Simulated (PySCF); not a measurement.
# C6H9N3: results and run times by method

C6H9N3 (SMILES C=Nc1cc(CC)n[nH]1) has 18 atoms, and is taken here as neutral and with spin multiplicity 1. An NMR calculation at the PBE0/pcSseg-1 level (198 basis functions) took 22 s in PySCF, on 1 thread of an Intel Xeon 6975P-C (Granite Rapids). Every run below took under a minute.

Neighbour distances include: N–N 1.32 Å, C–N 1.26 to 1.37 Å, C–C 1.39 to 1.53 Å, N–H 1.01 Å. NMR calculations, run with PySCF 2.14.0 (with in-house routines). Settings: density fitting. Each run used 1 thread of an Intel Xeon 6975P-C (Granite Rapids).
- revPBE (def2-SVP, 171 functions): 23 s; mean C shielding 99.0 ppm, mean H shielding 27.64 ppm, HOMO–LUMO gap 3.55 eV
- CAM-B3LYP (pcseg-1, 171 functions; continuum solvent, methanol; also field gradients): 23 s; mean C shielding 91.6 ppm, mean H shielding 27.27 ppm, HOMO–LUMO gap 7.87 eV
- PBE0 (pcSseg-1, 198 functions; also field gradients): 22 s; mean C shielding 85.8 ppm, mean H shielding 27.26 ppm, HOMO–LUMO gap 5.39 eV

No ratio to revPBE/def2-SVP is drawn for CAM-B3LYP/pcseg-1 or PBE0/pcSseg-1, since the runs differ in settings.

Each time is the wall time of a single run on a host shared with other jobs, which makes it rough. The results hold for the settings shown, and need not be converged.
